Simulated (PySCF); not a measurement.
# What CAM-B3LYP and PBE0 cost for CaHClF

CaHClF has 4 atoms, and is taken here with a charge of +1 and with spin multiplicity 1. An NMR calculation at the PBE0/aug-pcSseg-2 level (193 basis functions) needed 16 s in PySCF, on 1 thread of an Arm Neoverse V1.

Neighbour distances: Ca–Cl 2.78 Å, Ca–F 1.91 Å, Cl–H 1.31 Å. TDDFT calculation with polarisability, run with PySCF 2.14.0 (with in-house routines). Settings: def2-SVPD (85 functions); density fitting. CAM-B3LYP (6 singlets and 2 triplets) took 4.8 s on 1 thread of an Arm Neoverse V1. Result: lowest singlet excitation 7.00 eV, HOMO–LUMO gap 10.10 eV.

The geometry is the same as above. NMR calculation with field gradients, computed with PySCF 2.14.0 (with in-house routines). Settings: aug-pcSseg-2 (193 functions); density fitting. PBE0 took 16 s on 1 thread of an Arm Neoverse V1. Result: mean H shielding 26.02 ppm, HOMO–LUMO gap 8.14 eV.

Each time is the wall time of a single run on a host shared with other jobs, which makes it rough. The results hold for the settings shown, and need not be converged.
